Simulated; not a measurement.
# Timings for Si15C16N: r²SCAN and HSE06

The system is a supercell of composition Si15C16N with a charge of +1 per cell. A run at the HSE06 level (32 atoms, 1×1×1 shifted k mesh) took 7.3 s, on one NVIDIA H100 GPU and 4 threads of an AMD EPYC 7R13 (Zen 3). Every run below took under ten seconds.

Cell: 32 atoms, edges of 6.156, 6.156 and 10.076 Å, angles of 90°, 90° and 120°, 10.33 Å³ per atom. Single points with forces, populations and analysis of states, run with an electronic-structure code. Settings: a 1×1×1 shifted k mesh; no spin polarisation; symmetry off.
- r²SCAN (plane waves to 500 eV with PAW): 7.0 s on 4 threads of an AMD EPYC 7R13 (Zen 3); gap 2.84 eV, largest force 0.451 eV/Å
- HSE06 (plane waves to 420 eV with PAW): 7.3 s on one NVIDIA H100 GPU and 4 threads of an AMD EPYC 7R13 (Zen 3); gap 3.77 eV, largest force 0.142 eV/Å

No cost ratio is given, since the runs differ in hardware and settings. At one k point in this cell, the results of HSE06 may be off.

The HSE06 run was launched with `dft run in.yaml --threads 4 --pin off --max-ram 42750MiB --runs-dir r --events-out ev --progress --plain --backend cuda --devices 0, --max-vram 37GiB`.

Each time is the wall time of a single run on a shared host, where other jobs can slow it. Other jobs may have used the GPU too. The program was a development build of December 2026, and later builds may differ in speed. Gaps lie between the cell's highest filled and lowest empty level on the k mesh. The 1×1×1 mesh is coarse, and a denser one would cost more. The results hold for the settings shown, and need not be converged.
